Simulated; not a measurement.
# InAl3N4 at 2 levels of theory: results, times and hardware

The system is a periodic cell of composition InAl3N4. A run at the HSE06+SOC level (96 atoms, 1×1×1 k mesh) needed 6.1 min, on one NVIDIA H100 GPU and 4 threads of an AMD EPYC 7R13 (Zen 3). Every run below took under ten minutes.

Cell: 96 atoms, space group P1, edges of 9.657, 11.118 and 10.352 Å, angles of 90°, 11.58 Å³ per atom. Single point with forces, populations, fields on a grid and analysis of states, run with an electronic-structure code. Settings: plane waves to 420 eV with fully relativistic PAW; a 1×1×1 k mesh; noncollinear spin. HSE06+SOC took 6.1 min on one NVIDIA H100 GPU and 4 threads of an AMD EPYC 7R13 (Zen 3). Result: gap 3.59 eV, largest force 0.164 eV/Å.

Starting cell: 96 atoms, space group P1, edges of 9.659, 11.153 and 10.332 Å, angles of 90°, 11.59 Å³ per atom. Relaxation of the atoms and part of the cell, run with an electronic-structure code. Further output: populations. Settings: plane waves to 420 eV with PAW; a 1×1×1 shifted k mesh; no spin polarisation; symmetry off. PBEsol took 18 s on one NVIDIA H100 GPU and 4 threads of an AMD EPYC 7R13 (Zen 3). Result: relaxed volume 11.58 Å³/atom, gap 3.12 eV.

The HSE06+SOC run was launched with `dft run in.yaml --threads 4 --pin off --max-ram 42750MiB --runs-dir r --events-out ev --progress --plain --backend cuda --devices 0, --max-vram 37GiB`.

Each time is the wall time of a single run on a host shared with other jobs, which makes it rough. Other jobs may have used the GPU too. The program was a development build of December 2026, and later builds may differ in speed. With spin, its times can include a search for a lower state. Gaps are read on the k mesh, which can miss the band edges. Results belong to these settings; their convergence is not shown here.
